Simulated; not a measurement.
C2HFInO at 2 levels of theory: results, times and hardware

C2HFInO has 6 atoms, and is taken here as neutral and with spin multiplicity 2. A run at the r²SCAN-D4/def2-SVP level (87 basis functions) took 5.7 s, on 2 threads of an Arm Neoverse N1. Every run below took under ten seconds.

Neighbour distances include: In–O 2.26 Å, In–C 2.55 to 2.70 Å, C–F 1.37 Å, C–O 1.27 Å. Single points, computed with an electronic-structure code. Settings: unrestricted. Hardware for each run: 2 threads of an Arm Neoverse N1.

Method     Basis                    Energy (hartree)  Wall time  Notes
r²SCAN-D4  def2-SVP (87 functions)  −441.70555        5.7 s      no search from other starts; core potential
HF         STO-3G (48 functions)    −5930.02874       4.5 s

No ratio is drawn from the two times, since the runs differ in settings.

The r²SCAN-D4/def2-SVP run was launched with:
    dft run input.yaml --threads 2 --pin off --max-ram 4350MiB --events-out events.jsonl --progress --plain --runs-dir runs

Times are wall-clock times, each measured once on a shared host, where other jobs can slow it. The program was a development build of December 2026, and later builds may differ in speed. Unless noted, its times include a search for a lower state from other starts. The results hold for the settings shown, and need not be converged.
